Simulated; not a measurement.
# Timings for Si2NHCl: HF and r²SCAN

Si2NHCl (SMILES [N-]=[Si]=[SiH]Cl) has 5 atoms, and is taken here with a charge of −1 and with spin multiplicity 1. A run at the r²SCAN-D4/def2-SVPD level (103 basis functions) took 5.4 s, on 1 thread of an Arm Neoverse N1. Every run below took under ten seconds.

Neighbour distances: Si–Cl 2.36 Å, Si–Si 2.24 Å, Si–N 1.57 Å, Si–H 1.53 Å. Single points, computed with an electronic-structure code. Hardware for each run: 1 thread of an Arm Neoverse N1.
- r²SCAN-D4 (def2-SVPD, 103 functions; no search from other starts): 5.4 s; energy −1094.08244 hartree, HOMO–LUMO gap 2.39 eV
- HF (STO-3G, 33 functions): 0.32 s; energy −1079.90454 hartree

No ratio is drawn from the two times, since the runs differ in settings.

The r²SCAN-D4/def2-SVPD run was launched with `dft run input.yaml --threads 1 --pin off --max-ram 2610MiB --events-out events.jsonl --progress --plain --runs-dir runs`.

Each time is the wall time of a single run on a host shared with other jobs, which makes it rough. The times of the program are those of a development build of December 2026. Unless noted, its times include a search for a lower state from other starts. Results belong to these settings; their convergence is not shown here.
